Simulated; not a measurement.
# How long does CCSD(T) take for C5H8B2?

C5H8B2 has 15 atoms, and is taken here as neutral and with spin multiplicity 1. A run at the CCSD(T)/def2-SVP level (138 basis functions) finished in 17 s, on 4 threads of an Arm Neoverse V1, building on an earlier run. Every run below took under a minute.

Neighbour distances include: C–C 1.42 to 1.44 Å, B–C 1.53 to 1.71 Å, B–B 1.84 Å, C–H 1.09 to 1.10 Å. Single points, computed with an electronic-structure code. Settings: no search from other starts; started from an earlier run. Hardware for each run: 4 threads of an Arm Neoverse V1.

| Method | Basis | Energy (hartree) | Correlation energy (hartree) | HOMO–LUMO gap (eV) | Dipole (D) | Wall time | Notes |
| --- | --- | --- | --- | --- | --- | --- | --- |
| PBE-D4 | def2-TZVP (265 functions) | −244.79834 | – | 5.50 | 2.49 | 3.3 s | also forces |
| revPBE-D4 | def2-TZVP (265 functions) | −245.10600 | – | 5.53 | – | 2.6 s |  |
| r²SCAN-D4 | def2-TZVP (265 functions) | −244.98555 | – | 5.92 | – | 5.5 s |  |
| BHLYP-D4 | def2-TZVP (265 functions) | −244.99110 | – | 9.23 | – | 3.8 s |  |
| PBE0-D4 | def2-TZVP (265 functions) | −244.84100 | – | 7.53 | – | 4.0 s |  |
| ωB97X-V | def2-TZVP (265 functions) | −245.07293 | – | 11.75 | – | 10 s |  |
| MP2 | def2-TZVP (265 functions) | −244.44950 | −1.01507 | – | – | 4.0 s | 7 frozen orbitals |
| CCSD(T) | def2-SVP (138 functions) | −244.12496 | −0.94563 | – | – | 17 s | 7 frozen orbitals |

No ratio to PBE-D4/def2-TZVP is drawn for the higher levels, since the runs differ in settings.

The CCSD(T)/def2-SVP run was launched with `dft run in.yaml --threads 4 --pin off --events-out ev --progress --plain --max-ram 4787MiB`.

Each time is the wall time of a single run on a shared host, where other jobs can slow it. The program was a development build of December 2026, and later builds may differ in speed. The results hold for the settings shown, and need not be converged.
